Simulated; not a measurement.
# TiZn3: results and run times by method

The system is a crystal of composition TiZn3. A relaxation of cell and atoms at the r²SCAN level (4 atoms, 7×7×7 k mesh) finished in 8.8 s, on 2 threads of an Arm Neoverse V2. Every run below took under ten seconds.

Starting cell: 4 atoms, space group Pm-3m, edges of 3.881 Å, angles of 90°, 14.61 Å³ per atom. Relaxations of cell and atoms, run with an electronic-structure code. Settings: a 7×7×7 k mesh; no spin polarisation. Each run used 2 threads of an Arm Neoverse V2.
- PBE (plane waves to 420 eV with PAW): 4.3 s; relaxed volume 15.08 Å³/atom, no gap
- PBEsol (plane waves to 420 eV with PAW): 3.2 s; relaxed volume 14.32 Å³/atom, no gap
- r²SCAN (plane waves to 500 eV with PAW; also fields on a grid): 8.8 s; relaxed volume 14.58 Å³/atom, no gap

No ratio to PBE is drawn for r²SCAN, since the runs differ in settings.

The r²SCAN run was launched with `dft run input.yaml --threads 2 --pin off --max-ram 5632MiB --backend cpu --events-out ev --progress --plain --runs-dir out`.

Each time is the wall time of a single run on a host shared with other jobs, which makes it rough. The program was a development build of December 2026, and later builds may differ in speed. Results belong to these settings; their convergence is not shown here.
